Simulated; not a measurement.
# How long does CCSD(T) take for CH8AlBOSi?

CH8AlBOSi (SMILES CB[O][AlH][SiH3]) has 13 atoms, and is taken here as neutral and with spin multiplicity 1. A run at the CCSD(T)/def2-SVP level (118 basis functions) finished in 11 s, on 2 threads of an Intel Xeon at 2.7 GHz. Every run below took under a minute.

Neighbour distances include: Al–Si 2.46 Å, Al–O 1.71 Å, B–O 1.35 Å, B–C 1.58 Å. Single points, computed with an electronic-structure code. Each run used 2 threads of an Intel Xeon at 2.7 GHz.

| Method | Basis | Energy (hartree) | Correlation energy (hartree) | HOMO–LUMO gap (eV) | Dipole (D) | Wall time | Notes |
| --- | --- | --- | --- | --- | --- | --- | --- |
| PBE0 | def2-SVPD (175 functions) | −674.32943 | – | 6.08 | 0.67 | 5.4 s | also forces |
| MP2 | def2-TZVPP (289 functions) | −673.81525 | −0.71409 | – | – | 11 s | 13 frozen orbitals |
| CCSD(T) | def2-SVP (118 functions) | −673.40533 | −0.65511 | – | – | 11 s | 13 frozen orbitals |

No ratio to PBE0/def2-SVPD is drawn for MP2/def2-TZVPP or CCSD(T)/def2-SVP, since the runs differ in settings.

Another geometry was used too. Neighbour distances include: Al–Si 2.42 Å, Al–O 1.67 Å, B–O 1.34 Å, B–C 1.59 Å. Single point, computed with an electronic-structure code. Settings: def2-SVP (118 functions); no search from other starts. r²SCAN-D4 took 2.0 s on 2 threads of an Intel Xeon at 2.7 GHz. Result: energy −674.58174 hartree.

The CCSD(T)/def2-SVP run was launched with `dft run input.yaml --threads 2 --pin off --max-ram 4350MiB --events-out events.jsonl --progress --plain --runs-dir runs`.

Each time is the wall time of a single run on a host shared with other jobs, which makes it rough. The times of the program are those of a development build of December 2026. Unless noted, its times include a search for a lower state from other starts. The results hold for the settings shown, and need not be converged.
